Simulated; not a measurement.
# CH3OSn: results and run times by method

CH3OSn (SMILES [CH2-][O][SnH]) has 6 atoms, and is taken here with a charge of −1 and with spin multiplicity 3, which need not be its ground state. A run at the r²SCAN-D4/def2-SVPD level (99 basis functions) finished in 6.9 s, on 1 thread of an Intel Xeon at 2.5 GHz (Skylake/Cascade Lake).

Neighbour distances: Sn–O 2.37 Å, C–O 1.29 Å, Sn–H 1.94 Å, C–H 1.09 Å. Single points, run with an electronic-structure code. Settings: unrestricted. Each one ran with 1 thread of an Intel Xeon at 2.5 GHz (Skylake/Cascade Lake).
- r²SCAN-D4 (def2-SVPD, 99 functions; no search from other starts; core potential): 6.9 s; energy −329.33399 hartree
- HF (STO-3G, 40 functions): 3.3 s; energy −6076.00592 hartree

No ratio is drawn from the two times, since the runs differ in settings.

The r²SCAN-D4/def2-SVPD run was launched with `dft run input.yaml --threads 1 --pin off --max-ram 2610MiB --events-out events.jsonl --progress --plain --runs-dir runs`.

Times are wall-clock times, each measured once on a host shared with other jobs, which makes it rough. The times of the program are those of a development build of December 2026. Unless noted, its times include a search for a lower state from other starts. Results belong to these settings; their convergence is not shown here.
